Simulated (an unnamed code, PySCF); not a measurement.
What r²SCAN and CCSD(T) cost for C4H4FNS

C4H4FNS (SMILES Nc1ccc(F)s1) has 11 atoms, and is taken here as neutral and with spin multiplicity 1. A run at the CCSD(T)/def2-SVP level (122 basis functions) needed 20 s in the unnamed code, on 2 threads of an Intel Xeon at 2.7 GHz.

Neighbour distances include: C–S 1.74 to 1.75 Å, C–F 1.32 Å, C–N 1.39 Å, C–C 1.36 to 1.43 Å. Single points, computed with the unnamed code. Hardware for each run: 2 threads of an Intel Xeon at 2.7 GHz.

Method   Basis                       Energy (hartree)  Correlation energy (hartree)  Wall time  Notes
MP2      def2-TZVPP (284 functions)  −706.57070        −1.25840                      13 s       11 frozen orbitals
CCSD(T)  def2-SVP (122 functions)    −705.88700        −1.07702                      20 s       11 frozen orbitals

No cost ratio is given, since the runs differ in settings.

Another geometry was used too. Neighbour distances include: C–S 1.76 to 1.79 Å, C–F 1.29 Å, C–N 1.47 Å, C–C 1.28 to 1.45 Å. The geometry need not be a minimum. NMR calculation, run with PySCF 2.14.0 (with in-house routines). Settings: pcSseg-1 (146 functions); density fitting; PBE0. Result: mean C shielding 51.9 ppm, mean H shielding 25.56 ppm, HOMO–LUMO gap 5.56 eV.

Another geometry was used too. Neighbour distances include: C–S 1.74 to 1.75 Å, C–F 1.34 Å, C–N 1.38 Å, C–C 1.35 to 1.42 Å. Single point, run with the unnamed code. Settings: def2-SVP (122 functions); no search from other starts. r²SCAN-D4 took 2.5 s on 2 threads of an Intel Xeon at 2.7 GHz. Result: energy −707.04595 hartree.

The CCSD(T)/def2-SVP run was launched with:
    dft run input.yaml --threads 2 --pin off --max-ram 4350MiB --events-out events.jsonl --progress --plain --runs-dir runs

Times are wall-clock times, each measured once on a shared host, where other jobs can slow it. The unnamed code was a development build of December 2026, and later builds may differ in speed. Unless noted, its times include a search for a lower state from other starts. Results belong to these settings; their convergence is not shown here.
